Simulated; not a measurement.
# What HF and r²SCAN cost for CFMgO

CFMgO (SMILES [C][O][Mg][F]) has 4 atoms, and is taken here as neutral and with spin multiplicity 2. A run at the r²SCAN-D4/def2-SVP level (60 basis functions) needed 2.6 s, on 1 thread of an Arm Neoverse V1.

Neighbour distances: Mg–F 1.75 Å, Mg–O 2.23 Å, C–O 1.13 Å. Single points, run with an electronic-structure code. Settings: unrestricted. Each run used 1 thread of an Arm Neoverse V1.
- r²SCAN-D4 (def2-SVP, 60 functions; no search from other starts): 2.6 s; energy −412.89746 hartree
- HF (STO-3G, 24 functions): 0.16 s; energy −406.31801 hartree

No ratio is drawn from the two times, since the runs differ in settings.

The r²SCAN-D4/def2-SVP run was launched with `dft run input.yaml --threads 1 --pin off --max-ram 2610MiB --events-out events.jsonl --progress --plain --runs-dir runs`.

Each time is the wall time of a single run on a host shared with other jobs, which makes it rough. The times of the program are those of a development build of December 2026. Unless noted, its times include a search for a lower state from other starts. Results belong to these settings; their convergence is not shown here.
